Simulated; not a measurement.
# Timings for GeSiH8O: PBE and B3LYP

GeSiH8O has 11 atoms, and is taken here as neutral and with spin multiplicity 1. A geometry optimisation at the B3LYP-D4/def2-SVP level (104 basis functions) needed 75 s, on 2 threads of an Arm Neoverse V1. Every run below took under five minutes.

Neighbour distances at the start include: Ge–O 1.78 Å, Si–O 1.66 Å, Ge–H 1.54 to 1.55 Å, Si–H 1.49 to 1.50 Å. No bond of normal length joins GeSiH6O and H2, which come within 2.22 Å. Geometry optimisation, run with an electronic-structure code. Settings: def2-SVP (104 functions). B3LYP-D4 took 75 s on 2 threads of an Arm Neoverse V1. Result: energy −2446.20739 hartree, dipole 1.39 D.

Neighbour distances at the start include: Ge–O 1.79 Å, Si–O 1.68 Å, Ge–H 1.55 to 1.56 Å, Si–H 1.50 to 1.51 Å. No bond of normal length joins GeSiH6O and H2, which come within 2.22 Å. Geometry optimisation, run with an electronic-structure code. Settings: def2-SVP (104 functions). PBE-D4 took 47 s on 2 threads of an Arm Neoverse V1. Result: energy −2445.55307 hartree, dipole 1.41 D.

The B3LYP-D4 run was launched with `dft run input.yaml --threads 2 --pin off --max-ram 3072MiB --backend cpu --events-out ev --progress --plain --runs-dir out`.

Times are wall-clock times, each measured once on a host shared with other jobs, which makes it rough. The times of the program are those of a development build of December 2026. Unless noted, its times include a search for a lower state from other starts. Results belong to these settings; their convergence is not shown here.
